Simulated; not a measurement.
# The cost of calculations on GaSiH5O2

GaSiH5O2 (SMILES O[SiH2][GaH][OH]) has 9 atoms, and is taken here as neutral and with spin multiplicity 3, which need not be its ground state. A run at the BHLYP-D4/6-31G* level (88 basis functions) took 4.1 s, on 2 threads of an AMD EPYC 7R13 (Zen 3).

Neighbour distances include: Ga–Si 2.40 Å, Ga–O 1.81 Å, Si–O 1.65 Å, Ga–H 1.57 Å. Single points with forces, computed with an electronic-structure code. Settings: unrestricted. Hardware for each run: 2 threads of an AMD EPYC 7R13 (Zen 3).

| Method | Basis | Energy (hartree) | Dipole (D) | Wall time |
| --- | --- | --- | --- | --- |
| revPBE | cc-pVDZ (98 functions) | −2367.42296 | 0.44 | 11 s |
| BHLYP-D4 | 6-31G* (88 functions) | −2367.29390 | 1.26 | 4.1 s |

No cost ratio is given, since the runs differ in settings.

The BHLYP-D4/6-31G* run was launched with `dft run in.yaml --threads 2 --pin off --events-out ev --progress --plain --max-ram 22528MiB --backend cpu`.

Each time is the wall time of a single run on a shared host, where other jobs can slow it. The times of the program are those of a development build of December 2026. Unless noted, its times include a search for a lower state from other starts. Results belong to these settings; their convergence is not shown here.
